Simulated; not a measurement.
# SiH2ClF3 at 12 levels of theory: results, times and hardware

SiH2ClF3 has 7 atoms, and is taken here as neutral and with spin multiplicity 1. A run at the CCSD(T)/def2-TZVPP level (205 basis functions) finished in 73 s, on 4 threads of an Arm Neoverse V1. Every run below took under five minutes.

Neighbour distances: Si–Cl 2.04 Å, Si–F 1.57 to 1.58 Å, Si–H 1.46 Å, F–H 0.92 Å. No bond of normal length joins SiHClF2 and HF, which come within 2.47 Å. The geometry need not be a minimum. Single points, run with an electronic-structure code. Hardware for each run: 4 threads of an Arm Neoverse V1.

| Method | Basis | Energy (hartree) | Correlation energy (hartree) | HOMO–LUMO gap (eV) | Wall time | Notes |
| --- | --- | --- | --- | --- | --- | --- |
| BLYP-D4 | def2-TZVPP (205 functions) | −1050.75947 | – | – | 1.3 s |  |
| PBE-D4 | def2-TZVPP (205 functions) | −1050.15688 | – | – | 1.1 s |  |
| B97M-V | def2-TZVPP (205 functions) | −1050.47535 | – | – | 5.5 s |  |
| r²SCAN-D4 | def2-TZVPP (205 functions) | −1050.60275 | – | – | 2.7 s |  |
| HF | STO-3G (35 functions) | −1035.50985 | – | – | 0.10 s |  |
| B3LYP-D4 | def2-TZVPP (205 functions) | −1050.82350 | – | – | 1.6 s |  |
| PBE0-D4 | def2-TZVPP (205 functions) | −1050.22207 | – | 10.87 | 1.9 s |  |
| ωB97M-V | def2-TZVPP (205 functions) | −1050.66539 | – | – | 4.9 s |  |
| B2PLYP | def2-TZVPP (205 functions) | −1050.37763 | – | – | 3.1 s | 13 frozen orbitals |
| MP2 | def2-QZVPP (371 functions) | −1049.49080 | −1.18056 | – | 9.5 s | 13 frozen orbitals |
| RPA@PBE | def2-TZVPP (205 functions) | −1049.86007 | −1.65117 | – | 3.0 s | 13 frozen orbitals |
| CCSD(T) | def2-TZVPP (205 functions) | −1049.40679 | −1.13344 | – | 73 s | 13 frozen orbitals |

With matching settings and hardware, B2PLYP/def2-TZVPP took about 2.7 times as long as PBE-D4/def2-TZVPP, RPA@PBE/def2-TZVPP about 2.6 times and CCSD(T)/def2-TZVPP about 63 times. No ratio to PBE-D4/def2-TZVPP is drawn for MP2/def2-QZVPP, since the runs differ in settings.

The CCSD(T)/def2-TZVPP run was launched with `dft run in.yaml --threads 4 --pin off --events-out ev --progress --plain --max-ram 9574MiB`.

Times are wall-clock times, each measured once on a host shared with other jobs, which makes it rough. The program was a development build of December 2026, and later builds may differ in speed. Unless noted, its times include a search for a lower state from other starts. The results hold for the settings shown, and need not be converged.
